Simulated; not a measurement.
CH8NSi2: results and run times by method

CH8NSi2 (SMILES C[SiH]=[NH+][SiH3]) has 12 atoms, and is taken here with a charge of +1 and with spin multiplicity 1. A run at the CCSD(T)/def2-SVP level (104 basis functions) needed 5.7 s, on 2 threads of an Arm Neoverse V1. Every run below took under ten seconds.

Neighbour distances include: Si–N 1.66 to 1.83 Å, Si–C 1.83 Å, Si–H 1.47 to 1.48 Å, N–H 1.02 Å. Single points, run with an electronic-structure code. Each one ran with 2 threads of an Arm Neoverse V1.

Method   Basis                       Energy (hartree)  Correlation energy (hartree)  HOMO–LUMO gap (eV)  Wall time  Notes
PBE0     def2-TZVPD (232 functions)  −676.12799        –                             6.39                8.7 s      also forces
MP2      def2-TZVPP (258 functions)  −675.32651        −0.61302                      –                   5.4 s      12 frozen orbitals
CCSD(T)  def2-SVP (104 functions)    −674.96191        −0.56953                      –                   5.7 s      12 frozen orbitals

No ratio to PBE0/def2-TZVPD is drawn for MP2/def2-TZVPP or CCSD(T)/def2-SVP, since the runs differ in settings.

Another geometry was used too. Neighbour distances include: Si–N 1.67 to 1.83 Å, Si–C 1.87 Å, Si–H 1.45 to 1.46 Å, N–H 1.01 Å. Single point, run with an electronic-structure code. Settings: def2-SVP (104 functions); no search from other starts. r²SCAN-D4 took 2.0 s on 2 threads of an Arm Neoverse V1. Result: energy −676.06027 hartree.

The CCSD(T)/def2-SVP run was launched with:
    dft run input.yaml --threads 2 --pin off --max-ram 4350MiB --events-out events.jsonl --progress --plain --runs-dir runs

Times are wall-clock times, each measured once on a host shared with other jobs, which makes it rough. The times of the program are those of a development build of December 2026. Unless noted, its times include a search for a lower state from other starts. The results hold for the settings shown, and need not be converged.
